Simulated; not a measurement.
# The cost of calculations on CH3LiSi

CH3LiSi (SMILES [Li][Si]C) has 6 atoms, and is taken here as neutral and with spin multiplicity 3, which need not be its ground state. A run at the CCSD(T)/def2-TZVPP level (134 basis functions) finished in 35 s, on 1 thread of an Arm Neoverse V2. Every run below took under a minute.

Neighbour distances: Si–C 1.93 Å, Li–Si 2.35 Å, C–H 1.10 Å. Single points, computed with an electronic-structure code. Settings: unrestricted. Each run used 1 thread of an Arm Neoverse V2.
- PBE0 (def2-TZVPD, 124 functions; also forces): 4.5 s; energy −336.68523 hartree, dipole 5.27 D
- CCSD(T) (def2-TZVPP, 134 functions; 6 frozen orbitals): 35 s; energy −336.31962 hartree, correlation energy −0.35095 hartree

No cost ratio is given, since the runs differ in settings.

Another geometry was used too. Neighbour distances: Si–C 1.93 Å, Li–Si 2.40 Å, C–H 1.09 Å. Single point, computed with an electronic-structure code. Settings: def2-SVP (56 functions); unrestricted; no search from other starts. r²SCAN-D4 took 2.2 s on 1 thread of an Arm Neoverse V2. Result: energy −336.66973 hartree.

The CCSD(T)/def2-TZVPP run was launched with `dft run input.yaml --threads 1 --pin off --max-ram 2610MiB --events-out events.jsonl --progress --plain --runs-dir runs`.

Each time is the wall time of a single run on a shared host, where other jobs can slow it. The program was a development build of December 2026, and later builds may differ in speed. Unless noted, its times include a search for a lower state from other starts. The results hold for the settings shown, and need not be converged.
